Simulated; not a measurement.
# GeSi2H4F at 2 levels of theory: results, times and hardware

GeSi2H4F (SMILES F[SiH2][GeH]=[SiH]) has 8 atoms, and is taken here as neutral and with spin multiplicity 2. A run at the r²SCAN-D4/def2-SVP level (102 basis functions) finished in 3.6 s, on 2 threads of an Intel Xeon Platinum 8259CL (Cascade Lake).

Neighbour distances: Ge–Si 2.35 to 2.37 Å, Si–F 1.64 Å, Ge–H 1.59 Å, Si–H 1.46 to 1.49 Å. Single points, run with an electronic-structure code. Settings: unrestricted. Hardware for each run: 2 threads of an Intel Xeon Platinum 8259CL (Cascade Lake).

| Method | Basis | Energy (hartree) | Wall time | Notes |
| --- | --- | --- | --- | --- |
| r²SCAN-D4 | def2-SVP (102 functions) | −2757.57363 | 3.6 s | no search from other starts |
| HF | STO-3G (45 functions) | −2723.24198 | 1.1 s |  |

No cost ratio is given, since the runs differ in settings. ⟨S²⟩ of the unrestricted determinant reaches 1.00, against 0.75 for a pure spin state.

The r²SCAN-D4/def2-SVP run was launched with `dft run input.yaml --threads 2 --pin off --max-ram 4350MiB --events-out events.jsonl --progress --plain --runs-dir runs`.

Each time is the wall time of a single run on a host shared with other jobs, which makes it rough. The times of the program are those of a development build of December 2026. Unless noted, its times include a search for a lower state from other starts. Results belong to these settings; their convergence is not shown here.
